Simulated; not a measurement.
# Timings for NiGa47O72: r²SCAN and HSE06

The system is a supercell of composition NiGa47O72. A run at the HSE06 level (120 atoms, 1×1×1 shifted k mesh) needed 1.9 min, on one NVIDIA GB200 GPU and 8 threads of an Arm Neoverse V2. Every run below took under five minutes.

Cell: 120 atoms, edges of 12.277, 9.142 and 11.621 Å, angles of 90°, 103.7° and 90°, 10.56 Å³ per atom. Single points with forces, populations and analysis of states, computed with an electronic-structure code. Settings: a 1×1×1 shifted k mesh; spin-polarised; symmetry off. Each one ran with one NVIDIA GB200 GPU and 8 threads of an Arm Neoverse V2.

| Method | Basis | Gap (eV) | Largest force (eV/Å) | Net moment (μB) | Wall time |
| --- | --- | --- | --- | --- | --- |
| r²SCAN | PAW, 500 eV | 1.41 | 0.141 | 3.00 | 9.2 s |
| HSE06 | PAW, 420 eV | 3.11 | 0.307 | 3.00 | 1.9 min |

No ratio is drawn from the two times, since the runs differ in settings.

The HSE06 run was launched with `dft run in.yaml --threads 8 --pin off --max-ram 118750MiB --runs-dir r --events-out ev --progress --plain --backend cuda --devices 0, --max-vram 170GiB`.

Times are wall-clock times, each measured once on a host shared with other jobs, which makes it rough. Other jobs may have used the GPU too. The times of the program are those of a development build of December 2026. With spin, its times can include a search for a lower state. Gaps lie between the cell's highest filled and lowest empty level on the k mesh. Results belong to these settings; their convergence is not shown here.
